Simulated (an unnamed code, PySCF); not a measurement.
# What r²SCAN and CCSD(T) cost for C3H5F3O2S

C3H5F3O2S (SMILES CCS(=O)(=O)C(F)(F)F) has 14 atoms, and is taken here as neutral and with spin multiplicity 1. A run at the CCSD(T)/def2-SVP level (155 basis functions) finished in 81 s in the unnamed code, on 4 threads of an Arm Neoverse V1.

Neighbour distances include: S–O 1.46 Å, C–S 1.81 to 1.89 Å, C–F 1.32 to 1.34 Å, C–C 1.52 Å. Single points, run with the unnamed code. Hardware for each run: 4 threads of an Arm Neoverse V1.

| Method | Basis | Energy (hartree) | Correlation energy (hartree) | Wall time | Notes |
| --- | --- | --- | --- | --- | --- |
| MP2 | def2-TZVPP (360 functions) | −964.20909 | −1.91598 | 14 s | 13 frozen orbitals |
| CCSD(T) | def2-SVP (155 functions) | −962.96901 | −1.56652 | 81 s | 13 frozen orbitals |

No ratio is drawn from the two times, since the runs differ in settings.

Another geometry was used too. Neighbour distances include: S–O 1.43 Å, C–S 1.81 to 1.90 Å, C–F 1.32 to 1.33 Å, C–C 1.51 Å. NMR calculation, run with PySCF 2.14.0 (with in-house routines). Settings: pcSseg-1 (185 functions); density fitting; PBE0. Result: mean C shielding 124.0 ppm, mean H shielding 29.55 ppm, HOMO–LUMO gap 9.35 eV.

Another geometry was used too. Neighbour distances include: S–O 1.43 Å, C–S 1.81 to 1.90 Å, C–F 1.32 to 1.34 Å, C–C 1.51 Å. Single point, computed with the unnamed code. Settings: def2-SVP (155 functions); no search from other starts. r²SCAN-D4 took 2.7 s on 4 threads of an Arm Neoverse V1. Result: energy −964.58116 hartree.

The CCSD(T)/def2-SVP run was launched with `dft run input.yaml --threads 4 --pin off --max-ram 7830MiB --events-out events.jsonl --progress --plain --runs-dir runs`.

Each time is the wall time of a single run on a host shared with other jobs, which makes it rough. The times of the unnamed code are those of a development build of December 2026. Unless noted, its times include a search for a lower state from other starts. Results belong to these settings; their convergence is not shown here.
